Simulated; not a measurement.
# Timings for KPbBr3: PBE, PBE0 and more

KPbBr3 has 5 atoms, and is taken here with a charge of −1 and with spin multiplicity 2. A run at the PBE0-D4/def2-TZVPD level (263 basis functions) finished in 54 s, on 4 threads of an Intel Xeon Platinum 8259CL (Cascade Lake). Every run below took under a minute.

Neighbour distances: Pb–Br 2.79 Å, K–Pb 3.78 Å, K–Br 3.21 Å. Single points, computed with an electronic-structure code. Settings: def2-TZVPD (263 functions); unrestricted; no search from other starts; core potential. Each one ran with 4 threads of an Intel Xeon Platinum 8259CL (Cascade Lake).

| Method | Energy (hartree) | Wall time | Notes |
| --- | --- | --- | --- |
| PBE-D4 | −8514.22958 | 23 s | started from an earlier run |
| r²SCAN-D4 | −8515.58165 | 49 s | started from an earlier run |
| PBE0-D4 | −8514.50876 | 54 s |  |

No ratio to PBE-D4 is drawn for r²SCAN-D4 or PBE0-D4, because of different settings or a start from an earlier run. The highest filled level lies above zero in at least one run, where the extra charge is then held only by the finite basis.

The PBE0-D4 run was launched with `dft run in.yaml --threads 4 --pin off --events-out ev --progress --plain --max-ram 8704MiB`.

Times are wall-clock times, each measured once on a host shared with other jobs, which makes it rough. The program was a development build of December 2026, and later builds may differ in speed. The results hold for the settings shown, and need not be converged.
